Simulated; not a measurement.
# CHNaSiTe: results and run times by method

CHNaSiTe (SMILES [Te]=[Si]1[CH+][Na-]1) has 5 atoms, and is taken here as neutral and with spin multiplicity 1. A run at the r²SCAN-D4/def2-SVP level (78 basis functions) took 2.9 s, on 1 thread of an Arm Neoverse V1. Every run below took under ten seconds.

Neighbour distances include: Si–Te 2.35 Å, Na–Si 3.30 Å, Si–C 1.74 Å, Na–C 2.30 Å. Single points, computed with an electronic-structure code. Hardware for each run: 1 thread of an Arm Neoverse V1.

| Method | Basis | Energy (hartree) | Wall time | Notes |
| --- | --- | --- | --- | --- |
| r²SCAN-D4 | def2-SVP (78 functions) | −758.31651 | 2.9 s | no search from other starts; core potential |
| HF | STO-3G (51 functions) | −7030.43698 | 0.74 s |  |

No ratio is drawn from the two times, since the runs differ in settings.

The r²SCAN-D4/def2-SVP run was launched with `dft run input.yaml --threads 1 --pin off --max-ram 2610MiB --events-out events.jsonl --progress --plain --runs-dir runs`.

Each time is the wall time of a single run on a shared host, where other jobs can slow it. The times of the program are those of a development build of December 2026. Unless noted, its times include a search for a lower state from other starts. The results hold for the settings shown, and need not be converged.
